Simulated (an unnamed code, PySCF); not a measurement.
# How long does PBE0 take for CH5FGaN?

CH5FGaN (SMILES C[NH][GaH][F]) has 9 atoms, and is taken here as neutral and with spin multiplicity 1. An NMR calculation at the PBE0/pcSseg-1 level (117 basis functions) needed 17 s in PySCF, on 1 thread of an Arm Neoverse N1.

Neighbour distances include: Ga–F 1.74 Å, Ga–N 1.82 Å, C–N 1.46 Å, Ga–H 1.52 Å. NMR calculation with field gradients, computed with PySCF 2.14.0 (with in-house routines). Settings: pcSseg-1 (117 functions); density fitting. PBE0 took 17 s on 1 thread of an Arm Neoverse N1. Result: mean C shielding 151.4 ppm, mean H shielding 28.32 ppm, HOMO–LUMO gap 6.59 eV.

Neighbour distances at the start include: Ga–F 1.79 Å, Ga–N 1.80 Å, C–N 1.45 Å, Ga–H 1.55 Å. Geometry optimisation, computed with the unnamed code. Settings: def2-mTZVP (108 functions); PBE. Result: energy −2120.16805 hartree, dipole 2.86 D.

Times are wall-clock times, each measured once on a host shared with other jobs, which makes it rough. The unnamed code was a development build of December 2026. Results belong to these settings; their convergence is not shown here.
